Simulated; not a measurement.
B2SiH4F at 2 levels of theory: results, times and hardware

B2SiH4F (SMILES FB[B][SiH3]) has 8 atoms, and is taken here as neutral and with spin multiplicity 2. A run at the r²SCAN-D4/def2-SVP level (80 basis functions) took 4.8 s, on 1 thread of an Arm Neoverse V1. Every run below took under ten seconds.

Neighbour distances include: B–Si 1.92 Å, B–F 1.34 Å, B–B 1.56 Å, Si–H 1.47 to 1.48 Å. Single points, computed with an electronic-structure code. Settings: unrestricted. Each run used 1 thread of an Arm Neoverse V1.

Method     Basis                    Energy (hartree)  Wall time  Notes
r²SCAN-D4  def2-SVP (80 functions)  −441.06395        4.8 s      no search from other starts
HF         STO-3G (28 functions)    −434.66166        0.28 s

No cost ratio is given, since the runs differ in settings.

The r²SCAN-D4/def2-SVP run was launched with:
    dft run input.yaml --threads 1 --pin off --max-ram 2610MiB --events-out events.jsonl --progress --plain --runs-dir runs

Each time is the wall time of a single run on a host shared with other jobs, which makes it rough. The program was a development build of December 2026, and later builds may differ in speed. Unless noted, its times include a search for a lower state from other starts. The results hold for the settings shown, and need not be converged.
